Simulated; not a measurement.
# Ca2Os2O7: results and run times by method

The system is a periodic cell of composition Ca2Os2O7. A relaxation of cell and atoms at the r²SCAN level (22 atoms, 4×4×4 k mesh) needed 58 s, on 6 threads of an Intel Xeon 6975P-C (Granite Rapids). Every run below took under ten minutes.

Starting cell: 22 atoms, space group Imma, edges of 7.223 Å, angles of 120.1°, 91.1° and 118.6°, 12.22 Å³ per atom. Relaxations of cell and atoms, run with an electronic-structure code.

| Method | Basis | k mesh | Relaxed volume (Å³/atom) | Gap (eV) | Net moment (μB) | Wall time | Hardware | Notes |
| --- | --- | --- | --- | --- | --- | --- | --- | --- |
| PBE | PAW, 420 eV | 6×6×6 | 12.53 | none | 1.44 | 5.0 min | 8 threads, Intel Xeon Platinum 8488C (Sapphire Rapids) | spin-polarised; also populations |
| r²SCAN | PAW (an earlier set), 500 eV | 4×4×4 | 12.20 | none | – | 58 s | 6 threads, Intel Xeon 6975P-C (Granite Rapids) | no spin polarisation |

No cost ratio is given, since the runs differ in hardware and settings.

The r²SCAN run was launched with `dft run input.yaml --threads 6 --pin off --max-ram 14336MiB --backend cpu --events-out ev --progress --plain --runs-dir out`.

Times are wall-clock times, each measured once on a shared host, where other jobs can slow it. The times of the program are those of a development build of December 2026. With spin, its times can include a search for a lower state. Some runs may not have reached the lowest state. Results belong to these settings; their convergence is not shown here.
